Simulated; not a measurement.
# Ta2C at 2 levels of theory: results, times and hardware

The system is a crystal of composition Ta2C. A relaxation of cell and atoms at the r²SCAN level (6 atoms, 4×4×4 k mesh) needed 28 s, on 1 thread of an Arm Neoverse V1.

Starting cell: 6 atoms, space group Fd-3m, edges of 4.898 Å, angles of 60°, 13.85 Å³ per atom. Relaxations of cell and atoms, run with an electronic-structure code. Settings: a 4×4×4 k mesh; no spin polarisation.
- PBE (plane waves to 420 eV with PAW): 6.8 s on 1 thread of an Intel Xeon 6975P-C (Granite Rapids); relaxed volume 17.47 Å³/atom, no gap
- r²SCAN (plane waves to 500 eV with PAW): 28 s on 1 thread of an Arm Neoverse V1; relaxed volume 17.01 Å³/atom, no gap

No cost ratio is given, since the runs differ in hardware and settings.

The r²SCAN run was launched with `dft run input.yaml --threads 1 --pin off --max-ram 3072MiB --backend cpu --events-out ev --progress --plain --runs-dir out`.

Times are wall-clock times, each measured once on a shared host, where other jobs can slow it. The times of the program are those of a development build of December 2026. The results hold for the settings shown, and need not be converged.
